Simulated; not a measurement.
# CH6FN2O: results and run times by method

CH6FN2O has 11 atoms, and is taken here with a charge of +1 and with spin multiplicity 1. A run at the RPA@PBE/cc-pVTZ level (234 basis functions) took 55 s, on 1 thread of an Intel Xeon at 2.5 GHz (Skylake/Cascade Lake).

Neighbour distances: N–O 1.11 Å, C–N 1.48 Å, N–H 1.03 to 1.04 Å, C–H 1.09 Å. No bond of normal length joins NO, F and CH6N, which come within 1.62 Å. Single points, run with an electronic-structure code. Settings: cc-pVTZ (234 functions). Hardware for each run: 1 thread of an Intel Xeon at 2.5 GHz (Skylake/Cascade Lake).

| Method | Energy (hartree) | Correlation energy (hartree) | Wall time | Notes |
| --- | --- | --- | --- | --- |
| PBE-D3(BJ)-ATM | −325.74507 | – | 16 s |  |
| RPBE-D3(BJ)-ATM | −326.10974 | – | 15 s |  |
| B2PLYP | −325.86165 | – | 41 s | 5 frozen orbitals |
| RPA@PBE | −326.00311 | −1.72380 | 55 s | 5 frozen orbitals |

No ratio to PBE-D3(BJ)-ATM is drawn for B2PLYP or RPA@PBE, because of searches for a lower state or possibly different loads on the hosts. A busy host probably lengthened these runs.

The RPA@PBE run was launched with `dft run input.yaml --threads 1 --pin off --max-ram 2610MiB --events-out events.jsonl --progress --plain --runs-dir runs`.

Each time is the wall time of a single run on a shared host, where other jobs can slow it. The times of the program are those of a development build of December 2026. Unless noted, its times include a search for a lower state from other starts. The results hold for the settings shown, and need not be converged.
